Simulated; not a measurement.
How long does CCSDT(Q) take for CH2As?

CH2As has 4 atoms, and is taken here as neutral and with spin multiplicity 2. A run at the CCSDT(Q)/cc-pVDZ level (51 basis functions) took 70 s, on 1 thread of an AMD EPYC.

Neighbour distances: C–As 1.80 Å, As–H 1.50 Å. Single points, computed with an electronic-structure code. Settings: cc-pVDZ (51 functions); unrestricted. Each one ran with 1 thread of an AMD EPYC.

Method    Energy (hartree)  Correlation energy (hartree)  Wall time  Notes
BLYP      −2274.98147       –                             3.2 s
PBE       −2274.55958       –                             3.5 s
r²SCAN    −2274.91524       –                             9.0 s
HF        −2273.01224       –                             7.5 s
B3LYP     −2274.99033       –                             4.6 s
PBE0      −2274.62419       –                             6.0 s
ωB97M-V   −2274.79348       –                             18 s
B2PLYP    −2274.47893       –                             8.5 s      15 frozen orbitals
MP2       −2273.21673       −0.20449                      2.1 s      15 frozen orbitals; no search from other starts
RPA@PBE   −2273.38216       −0.40657                      7.0 s      15 frozen orbitals
CCSD(T)   −2273.26908       −0.25685                      33 s       15 frozen orbitals
CCSDT(Q)  −2273.27247       −0.26023                      70 s       15 frozen orbitals

No ratio to PBE is drawn for the higher levels, because of different settings or searches for a lower state. ⟨S²⟩ of the unrestricted determinant reaches 1.01, against 0.75 for a pure spin state. CCSDT(Q) lies 3.39 millihartree below CCSD(T). The T1 diagnostic reaches 0.057, so coupled cluster is less dependable here than usual.

The CCSDT(Q) run was launched with:
    dft run in.yaml --threads 1 --pin off --events-out ev --progress --plain --max-ram 2393MiB

Each time is the wall time of a single run on a shared host, where other jobs can slow it. The times of the program are those of a development build of December 2026. Unless noted, its times include a search for a lower state from other starts. Results belong to these settings; their convergence is not shown here.
